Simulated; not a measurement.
# What r²SCAN and CCSD(T) cost for InSiH5O4

InSiH5O4 (SMILES [OH][InH][Si](O)(O)O) has 11 atoms, and is taken here as neutral and with spin multiplicity 1. A run at the CCSD(T)/def2-SVP level (125 basis functions) needed 38 s, on 2 threads of an Arm Neoverse V2. Every run below took under a minute.

Neighbour distances include: In–Si 2.55 Å, In–O 2.06 Å, Si–O 1.65 to 1.66 Å, In–H 1.72 Å. Single points, computed with an electronic-structure code. Settings: core potential. Each run used 2 threads of an Arm Neoverse V2.

| Method | Basis | Energy (hartree) | Correlation energy (hartree) | Wall time | Notes |
| --- | --- | --- | --- | --- | --- |
| MP2 | def2-TZVPP (286 functions) | −782.20891 | −1.37904 | 11 s | 13 frozen orbitals |
| CCSD(T) | def2-SVP (125 functions) | −781.30269 | −0.98818 | 38 s | 13 frozen orbitals |

No cost ratio is given, since the runs differ in settings.

Another geometry was used too. Neighbour distances include: In–Si 2.56 Å, In–O 1.96 Å, Si–O 1.62 to 1.63 Å, In–H 1.76 Å. Single point, run with an electronic-structure code. Settings: def2-SVP (125 functions); no search from other starts; core potential. r²SCAN-D4 took 2.9 s on 2 threads of an Arm Neoverse V2. Result: energy −783.23577 hartree, HOMO–LUMO gap 4.25 eV.

The CCSD(T)/def2-SVP run was launched with `dft run input.yaml --threads 2 --pin off --max-ram 5220MiB --events-out events.jsonl --progress --plain --runs-dir runs`.

Each time is the wall time of a single run on a shared host, where other jobs can slow it. The program was a development build of December 2026, and later builds may differ in speed. Unless noted, its times include a search for a lower state from other starts. Results belong to these settings; their convergence is not shown here.
